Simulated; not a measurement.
Timings for AlSiNH3O2F: BLYP and r²SCAN

AlSiNH3O2F has 9 atoms, and is taken here with a charge of +1 and with spin multiplicity 2. A run at the r²SCAN-D4/cc-pVTZ level (230 basis functions) took 10 s, on 4 threads of an Intel Xeon Platinum 8581C (Emerald Rapids). Every run below took under a minute.

Neighbour distances include: Al–Si 2.29 Å, Si–O 1.64 to 1.65 Å, Al–F 1.65 Å, Si–N 1.73 Å. Single point with forces, run with an electronic-structure code. Settings: cc-pVTZ (230 functions); restricted open-shell. r²SCAN-D4 took 10 s on 4 threads of an Intel Xeon Platinum 8581C (Emerald Rapids). Result: energy −838.61196 hartree.

Another geometry was used too. Neighbour distances include: Al–Si 2.87 Å, Si–O 2.04 to 2.06 Å, Al–F 2.06 Å, Si–N 2.16 Å. The geometry need not be a minimum. Single point with forces, computed with an electronic-structure code. Settings: 6-31++G** (134 functions); unrestricted. BLYP-D4 took 7.5 s on 4 threads of an Intel Xeon Platinum 8581C (Emerald Rapids). Result: energy −838.33936 hartree.

The r²SCAN-D4/cc-pVTZ run was launched with:
    dft run in.yaml --threads 4 --pin off --events-out ev --progress --plain --max-ram 10444MiB

Times are wall-clock times, each measured once on a shared host, where other jobs can slow it. The times of the program are those of a development build of December 2026. Unless noted, its times include a search for a lower state from other starts. Results belong to these settings; their convergence is not shown here.
